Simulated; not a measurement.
# Timings for Li2H3: B97 and PBE0

Li2H3 has 5 atoms, and is taken here as neutral and with spin multiplicity 4, which need not be its ground state. A geometry optimisation at the PBE0-D4/def2-TZVP level (46 basis functions) took 11 s, on 4 threads of an Arm Neoverse V1. Every run below took under a minute.

Neighbour distances at the start: Li–Li 2.57 Å, Li–H 1.69 to 1.98 Å, H–H 0.76 Å. Geometry optimisation, computed with an electronic-structure code. Settings: def2-TZVP (46 functions); unrestricted; no search from other starts. PBE0-D4 took 11 s on 4 threads of an Arm Neoverse V1. Result: energy −16.61210 hartree, dipole 0.32 D.

The geometry is the same as at the start above. Single point, computed with an electronic-structure code. Settings: STO-3G (13 functions); unrestricted. B97 took 1.9 s on 4 threads of an Arm Neoverse V1. Result: energy −16.32218 hartree.

The PBE0-D4/def2-TZVP run was launched with `dft run in.yaml --threads 4 --pin off --events-out ev --progress --plain --max-ram 3916MiB`.

Times are wall-clock times, each measured once on a shared host, where other jobs can slow it. The program was a development build of December 2026, and later builds may differ in speed. Unless noted, its times include a search for a lower state from other starts. The results hold for the settings shown, and need not be converged.
